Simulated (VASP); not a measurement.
# Zr2Ta3O2 at 2 levels of theory: results, times and hardware

The system is a crystal of composition Zr2Ta3O2. A run at the r²SCAN level (7 atoms, 12×12×4 k mesh) finished in 27 min in VASP, with 1 MPI rank on an AMD EPYC (Zen 5).

Cell: 7 atoms, space group P-3m1, edges of 3.076, 3.076 and 13.211 Å, angles of 90°, 90° and 120°, 15.46 Å³ per atom. Single points with forces and stress, run with VASP 6.6.1. Settings: a 12×12×4 k mesh; no spin polarisation.

| Method | Basis | Gap (eV) | Pressure (GPa) | Largest force (eV/Å) | Wall time | Hardware | Notes |
| --- | --- | --- | --- | --- | --- | --- | --- |
| PBE | PAW (O, Ta_pv, Zr_sv), 600 eV | none | 0.1 | 0.042 | 12 min | 1 MPI rank, virtual AMD Turin |  |
| r²SCAN | PAW (O, Ta_pv, Zr_sv), 660 eV | none | −2.2 | 0.106 | 27 min | 1 MPI rank, AMD EPYC (Zen 5) | also fields on a grid |

No ratio is drawn from the two times, since the runs differ in hardware and settings. The time of r²SCAN includes a first step with PBE, which took 6.7 min. A busy host probably lengthened the run of PBE.

Each step of the r²SCAN run was launched with `mpirun -np 1 vasp_std > vasp.out`.

Each time is the wall time of a single run on a host shared with other jobs, which makes it rough. The results hold for the settings shown, and need not be converged.
